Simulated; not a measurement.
Timings for CB4: PBE, CCSD(T) and more

CB4 has 5 atoms, and is taken here with a charge of +1 and with spin multiplicity 4, which need not be its ground state. A run at the CCSD(T)/def2-TZVPP level (155 basis functions) needed 32 s, on 4 threads of an Arm Neoverse V2, building on an earlier run.

Neighbour distances: B–C 1.45 to 1.61 Å, B–B 1.58 to 1.88 Å. Single points, run with an electronic-structure code. Settings: unrestricted; no search from other starts. Each one ran with 4 threads of an Arm Neoverse V2.

Method     Basis                       Energy (hartree)  Correlation energy (hartree)  Wall time  Notes
BLYP-D4    def2-TZVP (155 functions)   −136.83929        –                             1.8 s      started from an earlier run
PBE-D4     def2-TZVP (155 functions)   −136.67938        –                             1.6 s      started from an earlier run
r²SCAN-D4  def2-TZVP (155 functions)   −136.80793        –                             3.2 s      started from an earlier run
HF         STO-3G (25 functions)       −134.29766        –                             0.10 s
HSE06-D4   def2-TZVP (155 functions)   −136.68854        –                             2.1 s      started from an earlier run
PBE0-D4    def2-TZVP (155 functions)   −136.69745        –                             1.9 s      started from an earlier run
ωB97M-V    def2-TZVP (155 functions)   −136.82005        –                             6.0 s      started from an earlier run
PBE-QIDH   def2-TZVP (155 functions)   −136.65359        –                             2.7 s      5 frozen orbitals; started from an earlier run
MP2        def2-TZVP (155 functions)   −136.45333        −0.40146                      1.1 s      5 frozen orbitals; started from an earlier run
RPA@PBE    def2-TZVP (155 functions)   −136.73689        −0.72998                      2.3 s      5 frozen orbitals; started from an earlier run
CCSD(T)    def2-TZVPP (155 functions)  −136.50755        −0.45568                      32 s       5 frozen orbitals; started from an earlier run

No ratio to PBE-D4/def2-TZVP is drawn for the higher levels, because of different settings or a start from an earlier run. ⟨S²⟩ of the unrestricted determinant reaches 3.95, against 3.75 for a pure spin state.

The CCSD(T)/def2-TZVPP run was launched with:
    dft run in.yaml --threads 4 --pin off --events-out ev --progress --plain --max-ram 3916MiB

Times are wall-clock times, each measured once on a shared host, where other jobs can slow it. The program was a development build of December 2026, and later builds may differ in speed. The results hold for the settings shown, and need not be converged.
